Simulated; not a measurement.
NbTe at 2 levels of theory: results, times and hardware

The system is a crystal of composition NbTe. A run at the r²SCAN level (4 atoms, 10×10×5 k mesh) needed 44 s, on 2 threads of an Arm Neoverse V2. Every run below took under five minutes.

Cell: 4 atoms, space group Fm-3m, edges of 4.069, 7.048 and 8.139 Å, angles of 30°, 60° and 54.7°, 23.82 Å³ per atom. Single points with forces, stress, populations and fields on a grid, computed with an electronic-structure code. Settings: a 10×10×5 k mesh; spin-polarised. Hardware for each run: 2 threads of an Arm Neoverse V2.

Method  Basis        Gap (eV)  Pressure (GPa)  Wall time  Notes
PBE     PAW, 420 eV  none      0.0             3.1 min    started from an earlier run; also bands on a path, DOS and Bader charges
r²SCAN  PAW, 500 eV  none      4.3             44 s

No cost ratio is given, since the runs differ in settings.

Starting cell: 4 atoms, space group Fm-3m, edges of 4.180, 4.180 and 8.360 Å, angles of 60°, 25.82 Å³ per atom. Relaxation at fixed volume, run with an electronic-structure code. Further output: populations. Settings: plane waves to 500 eV with PAW; a 10×10×5 k mesh; spin-polarised; started from an earlier run. r²SCAN took 3.6 min on 2 threads of an Arm Neoverse V2. Result: gap 0.17 eV.

The r²SCAN (single point) run was launched with:
    dft run input.yaml --threads 2 --pin off --max-ram 2662MiB --backend cpu --events-out ev --progress --plain --runs-dir out

Times are wall-clock times, each measured once on a shared host, where other jobs can slow it. The program was a development build of December 2026, and later builds may differ in speed. With spin, its times can include a search for a lower state. Gaps are read on the k mesh, which can miss the band edges. Results belong to these settings; their convergence is not shown here.
